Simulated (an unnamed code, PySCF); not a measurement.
C3H9BrSi: results and run times by method

C3H9BrSi (SMILES C[Si](C)(C)Br) has 14 atoms, and is taken here as neutral and with spin multiplicity 1. A run at the CCSD(T)/def2-SVP level (137 basis functions) needed 20 s in the unnamed code, on 4 threads of an Arm Neoverse V1.

Neighbour distances: Si–Br 2.26 Å, Si–C 1.87 Å, C–H 1.10 Å. Single points, computed with the unnamed code. Hardware for each run: 4 threads of an Arm Neoverse V1.

Method   Basis                       Energy (hartree)  Correlation energy (hartree)  Wall time  Notes
MP2      def2-TZVPP (309 functions)  −2981.28065       −0.93632                      7.2 s      17 frozen orbitals
CCSD(T)  def2-SVP (137 functions)    −2980.63934       −0.84678                      20 s       17 frozen orbitals

No ratio is drawn from the two times, since the runs differ in settings.

Another geometry was used too. Neighbour distances: Si–Br 2.25 Å, Si–C 1.87 Å, C–H 1.10 Å. Single point with fields on a grid, run with PySCF 2.14.0 (with in-house routines). Settings: def2-TZVP (232 functions); density fitting; M06-2X. Result: energy −2983.48401 hartree, HOMO–LUMO gap 10.50 eV, dipole 2.46 D.

Another geometry was used too. Neighbour distances: Si–Br 2.26 Å, Si–C 1.90 Å, C–H 1.09 Å. Single point, run with the unnamed code. Settings: def2-SVP (137 functions); no search from other starts. r²SCAN-D4 took 1.8 s on 4 threads of an Arm Neoverse V1. Result: energy −2982.87387 hartree.

The CCSD(T)/def2-SVP run was launched with:
    dft run input.yaml --threads 4 --pin off --max-ram 7830MiB --events-out events.jsonl --progress --plain --runs-dir runs

Each time is the wall time of a single run on a shared host, where other jobs can slow it. The times of the unnamed code are those of a development build of December 2026. Unless noted, its times include a search for a lower state from other starts. The results hold for the settings shown, and need not be converged.
